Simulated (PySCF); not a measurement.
# The cost of calculations on C7H14Ge

C7H14Ge (SMILES C1C[CH]([GeH]2[CH2]C[CH2]2)C1) has 22 atoms, and is taken here as neutral and with spin multiplicity 1. An NMR calculation at the PBE0/pcSseg-1 level (230 basis functions) finished in 97 s in PySCF, on 1 thread of an Arm Neoverse N1. Every run below took under five minutes.

Neighbour distances: Ge–C 1.96 to 1.98 Å, C–C 1.54 to 1.55 Å, Ge–H 1.55 Å, C–H 1.10 Å. NMR calculations, computed with PySCF 2.14.0 (with in-house routines). Settings: pcSseg-1 (230 functions); density fitting. Each one ran with 1 thread of an Arm Neoverse N1.

| Method | Mean C shielding (ppm) | Mean H shielding (ppm) | HOMO–LUMO gap (eV) | Wall time | Notes |
| --- | --- | --- | --- | --- | --- |
| PBE0 | 161.4 | 29.01 | 8.21 | 97 s | continuum solvent, acetone; also field gradients |
| ωB97X-D | 162.2 | 29.25 | 11.77 | 1.9 min |  |

No ratio is drawn from the two times, since the runs differ in settings.

Times are wall-clock times, each measured once on a shared host, where other jobs can slow it. The results hold for the settings shown, and need not be converged.
